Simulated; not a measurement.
# The cost of calculations on GeSiF

GeSiF has 3 atoms, and is taken here as neutral and with spin multiplicity 6, which need not be its ground state. A run at the full CI/STO-3G level (32 basis functions) took 0.66 s, on 1 thread of an Arm Neoverse V2. Every run below took under a minute.

Neighbour distances: Ge–Si 2.40 Å, Si–F 1.61 Å. Single points, computed with an electronic-structure code. Each one ran with 1 thread of an Arm Neoverse V2.

| Method | Basis | Energy (hartree) | Correlation energy (hartree) | Dipole (D) | Wall time | Notes |
| --- | --- | --- | --- | --- | --- | --- |
| PBE | cc-pVDZ (59 functions) | −2465.56128 | – | – | 1.4 s | unrestricted |
| B97M-V | cc-pVDZ (59 functions) | −2465.60262 | – | – | 8.0 s | unrestricted |
| r²SCAN | cc-pVDZ (59 functions) | −2466.04813 | – | 1.18 | 4.8 s | unrestricted; also forces |
| HF | cc-pVDZ (59 functions) | −2463.59425 | – | – | 0.87 s | unrestricted |
| B3LYP | cc-pVDZ (59 functions) | −2466.16699 | – | – | 2.3 s | unrestricted |
| HSE06 | cc-pVDZ (59 functions) | −2465.63433 | – | – | 2.6 s | unrestricted |
| ωB97M-V | cc-pVDZ (59 functions) | −2465.95189 | – | 1.25 | 12 s | unrestricted; also forces |
| B2PLYP | cc-pVDZ (59 functions) | −2465.50054 | – | – | 3.1 s | 20 frozen orbitals; unrestricted |
| MP2 | cc-pVDZ (59 functions) | −2463.87035 | −0.27609 | – | 4.4 s | 20 frozen orbitals; unrestricted; also forces |
| RPA@PBE | cc-pVDZ (59 functions) | −2464.01861 | −0.46944 | – | 2.0 s | 20 frozen orbitals; unrestricted |
| SC-NEVPT2(5,7) | cc-pVDZ (59 functions) | −2463.86670 | – | – | 9.0 s | frozen core; restricted open-shell; also forces |
| CCSD(T) | cc-pVDZ (59 functions) | −2463.89817 | −0.30391 | – | 6.5 s | 20 frozen orbitals; unrestricted; also forces |
| CCSDT(Q) | cc-pVDZ (59 functions) | −2463.89993 | −0.30567 | – | 38 s | 20 frozen orbitals; unrestricted |
| full CI | STO-3G (32 functions) | −2435.24243 | – | – | 0.66 s | 20 frozen orbitals; restricted open-shell; density fitting |

No ratio to PBE/cc-pVDZ is drawn for the higher levels, because of different settings or searches for a lower state. CCSDT(Q)/cc-pVDZ lies 1.76 millihartree below CCSD(T)/cc-pVDZ.

The full CI/STO-3G run was launched with `dft run in.yaml --threads 1 --pin off --events-out ev --progress --plain --max-ram 2393MiB`.

Times are wall-clock times, each measured once on a host shared with other jobs, which makes it rough. The times of the program are those of a development build of December 2026. Unless noted, its times include a search for a lower state from other starts. The results hold for the settings shown, and need not be converged.
